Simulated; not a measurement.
# The cost of calculations on BGeSiH7O

BGeSiH7O (SMILES [SiH3]O[BH][GeH3]) has 11 atoms, and is taken here as neutral and with spin multiplicity 1. A run at the CCSD(T)/def2-SVP level (113 basis functions) finished in 7.8 s, on 2 threads of an Intel Xeon 6975P-C (Granite Rapids). Every run below took under ten seconds.

Neighbour distances include: B–Ge 2.10 Å, Si–O 1.69 Å, B–O 1.35 Å, Ge–H 1.55 Å. Single points, computed with an electronic-structure code. Hardware for each run: 2 threads of an Intel Xeon 6975P-C (Granite Rapids).

| Method | Basis | Energy (hartree) | Correlation energy (hartree) | Wall time | Notes |
| --- | --- | --- | --- | --- | --- |
| MP2 | def2-TZVPP (250 functions) | −2468.76480 | −0.72551 | 4.8 s | 16 frozen orbitals |
| CCSD(T) | def2-SVP (113 functions) | −2468.21378 | −0.66758 | 7.8 s | 16 frozen orbitals |

No ratio is drawn from the two times, since the runs differ in settings.

Another geometry was used too. Neighbour distances include: B–Ge 2.04 Å, Si–O 1.62 Å, B–O 1.31 Å, Ge–H 1.50 Å. Single point, computed with an electronic-structure code. Settings: def2-SVP (113 functions); no search from other starts. r²SCAN-D4 took 1.2 s on 2 threads of an Intel Xeon 6975P-C (Granite Rapids). Result: energy −2470.29285 hartree, HOMO–LUMO gap 4.76 eV.

The CCSD(T)/def2-SVP run was launched with `dft run input.yaml --threads 2 --pin off --max-ram 4350MiB --events-out events.jsonl --progress --plain --runs-dir runs`.

Each time is the wall time of a single run on a host shared with other jobs, which makes it rough. The program was a development build of December 2026, and later builds may differ in speed. Unless noted, its times include a search for a lower state from other starts. Results belong to these settings; their convergence is not shown here.
